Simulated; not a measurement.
# What PBE and MP2 cost for Si10H14O

Si10H14O has 25 atoms, and is taken here as neutral and with spin multiplicity 1. A run at the MP2/def2-SVP level (264 basis functions) took 14 s, on 4 threads of an Arm Neoverse V2, building on an earlier run. Every run below took under a minute.

Neighbour distances: Si–Si 2.35 to 2.36 Å, Si–O 1.56 Å, Si–H 1.51 Å. Single points, run with an electronic-structure code. Settings: no search from other starts. Each run used 4 threads of an Arm Neoverse V2.
- PBE-D4 (def2-SVP, 264 functions; started from an earlier run): 8.5 s; energy −2976.15497 hartree, HOMO–LUMO gap 2.49 eV
- r²SCAN-D4 (def2-TZVP, 485 functions; started from an earlier run): 36 s; energy −2978.50079 hartree, HOMO–LUMO gap 2.73 eV
- HF (6-31G, 167 functions): 4.0 s; energy −2971.81029 hartree, HOMO–LUMO gap 9.98 eV
- B3LYP-D4 (6-31G, 167 functions): 7.5 s; energy −2978.46763 hartree, HOMO–LUMO gap 4.18 eV
- PBE0-D4 (def2-SVP, 264 functions; started from an earlier run): 17 s; energy −2976.43832 hartree, HOMO–LUMO gap 4.38 eV
- MP2 (def2-SVP, 264 functions; 51 frozen orbitals; started from an earlier run): 14 s; energy −2972.54964 hartree, correlation energy −1.15412 hartree

On like hardware and at like settings, B3LYP-D4/6-31G took about 1.9 times as long as HF/6-31G. No ratio to HF/6-31G is drawn for PBE0-D4/def2-SVP or MP2/def2-SVP, since the runs differ in settings.

The MP2/def2-SVP run was launched with `dft run in.yaml --threads 4 --pin off --events-out ev --progress --plain --max-ram 6963MiB`.

Times are wall-clock times, each measured once on a shared host, where other jobs can slow it. The program was a development build of December 2026, and later builds may differ in speed. The results hold for the settings shown, and need not be converged.
